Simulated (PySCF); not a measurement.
# How long does B3LYP take for C6H3BrS3?

C6H3BrS3 (SMILES Sc1csc2cc(Br)sc12) has 13 atoms, and is taken here as neutral and with spin multiplicity 1. A run at the B3LYP/def2-SVP level (185 basis functions) took 14 s in PySCF, on 1 thread of an AMD EPYC 7B13 (Zen 3). Every run below took under a minute.

Neighbour distances include: C–Br 1.88 Å, C–S 1.73 to 1.76 Å, C–C 1.36 to 1.41 Å, S–H 1.33 Å. Single point, run with PySCF 2.14.0 (with in-house routines). Settings: def2-SVP (185 functions); density fitting. B3LYP took 14 s on 1 thread of an AMD EPYC 7B13 (Zen 3). Result: energy −3998.36176 hartree, HOMO–LUMO gap 4.61 eV, dipole 0.28 D.

The geometry is the same as above. NMR calculation, run with PySCF 2.14.0 (with in-house routines). Settings: pcSseg-1 (230 functions); density fitting. KT2 took 58 s on 1 thread of an AMD EPYC 7B13 (Zen 3). Result: mean C shielding 61.5 ppm, mean H shielding 25.90 ppm, HOMO–LUMO gap 3.28 eV.

Each time is the wall time of a single run on a host shared with other jobs, which makes it rough. The results hold for the settings shown, and need not be converged.
